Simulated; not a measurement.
# How long does HSE06 take for Ca33O32?

The system is a supercell of composition Ca33O32 with a charge of +1 per cell. A run at the HSE06 level (65 atoms, 1×1×1 shifted k mesh) needed 25 s, on one NVIDIA GB200 GPU and 8 threads of an Arm Neoverse V2. Every run below took under a minute.

Cell: 65 atoms, edges of 9.535 Å, angles of 90°, 13.34 Å³ per atom. Single point with forces, populations and analysis of states, computed with an electronic-structure code. Settings: plane waves to 420 eV with PAW; a 1×1×1 shifted k mesh; spin-polarised; symmetry off. HSE06 took 25 s on one NVIDIA GB200 GPU and 8 threads of an Arm Neoverse V2. Result: gap 0.38 eV, largest force 0.101 eV/Å, net moment 1.00 μB.

At one k point in this cell, the results of HSE06 may be off.

Starting cell: 65 atoms, edges of 9.535 Å, angles of 90°, 13.34 Å³ per atom. Its atoms' positions may differ from those above. Relaxation of the atoms, computed with an electronic-structure code. Further output: populations. Settings: plane waves to 420 eV with PAW; a 1×1×1 shifted k mesh; spin-polarised; symmetry off. PBEsol took 6.0 s on one NVIDIA GB200 GPU and 8 threads of an Arm Neoverse V2. Result: gap 0.07 eV, net moment 1.00 μB.

The HSE06 run was launched with `dft run in.yaml --threads 8 --pin off --max-ram 118750MiB --runs-dir r --events-out ev --progress --plain --backend cuda --devices 0, --max-vram 170GiB`.

Times are wall-clock times, each measured once on a host shared with other jobs, which makes it rough. Other jobs may have used the GPU too. The program was a development build of December 2026, and later builds may differ in speed. With spin, its times can include a search for a lower state. Gaps lie between the cell's highest filled and lowest empty level on the k mesh. Results belong to these settings; their convergence is not shown here.
